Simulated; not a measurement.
# KRhO3 at 3 levels of theory: results, times and hardware

The system is a crystal of composition KRhO3. A run at the r²SCAN level (5 atoms, 10×10×10 k mesh) took 4.6 s, on 1 thread of an AMD EPYC 9R45 (Zen 5). Every run below took under ten seconds.

Cell: 5 atoms, space group Pm-3m, edges of 3.992 Å, angles of 90°, 12.72 Å³ per atom. Single points with forces and stress, computed with an electronic-structure code. Settings: a 10×10×10 k mesh; no spin polarisation.

| Method | Basis | Gap (eV) | Pressure (GPa) | Wall time | Hardware |
| --- | --- | --- | --- | --- | --- |
| PBE | PAW, 420 eV | none | −4.5 | 2.2 s | 1 thread, AMD EPYC 9R45 (Zen 5) |
| PBEsol | PAW, 420 eV | none | −10.6 | 4.7 s | 1 thread, Arm Neoverse V2 |
| r²SCAN | PAW, 500 eV | none | −9.7 | 4.6 s | 1 thread, AMD EPYC 9R45 (Zen 5) |

No ratio to PBE is drawn for r²SCAN, since the runs differ in settings.

The r²SCAN run was launched with `dft run input.yaml --threads 1 --pin off --max-ram 2560MiB --backend cpu --events-out ev --progress --plain --runs-dir out`.

Times are wall-clock times, each measured once on a host shared with other jobs, which makes it rough. The program was a development build of December 2026, and later builds may differ in speed. Results belong to these settings; their convergence is not shown here.
